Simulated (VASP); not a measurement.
# What PBE and r²SCAN cost for Nb3B5

The system is a crystal of composition Nb3B5. A run at the r²SCAN level (8 atoms, 6×6×10 k mesh) took 88 s in VASP, with 4 MPI ranks on an Intel Xeon Platinum 8488C (Sapphire Rapids). Every run below took under five minutes.

Cell: 8 atoms, space group P-62m, edges of 5.406, 5.406 and 3.213 Å, angles of 90°, 90° and 120°, 10.17 Å³ per atom. Single points with forces and stress, computed with VASP 6.6.1. Settings: plane waves to 520 eV with PAW (B, Nb_sv); a 6×6×10 k mesh; no spin polarisation.
- PBE (also bands on a path): 4.5 min with 1 MPI rank on an Intel Xeon 6975P-C (Granite Rapids); no gap, pressure 0.0 GPa, largest force 0.003 eV/Å
- r²SCAN: 88 s with 4 MPI ranks on an Intel Xeon Platinum 8488C (Sapphire Rapids); no gap, pressure −1.0 GPa, largest force 0.032 eV/Å

No ratio is drawn from the two times, since the runs differ in hardware and settings.

The r²SCAN run was launched with `mpirun -np 4 vasp_std > vasp.out`.

Times are wall-clock times, each measured once on a shared host, where other jobs can slow it. Results belong to these settings; their convergence is not shown here.
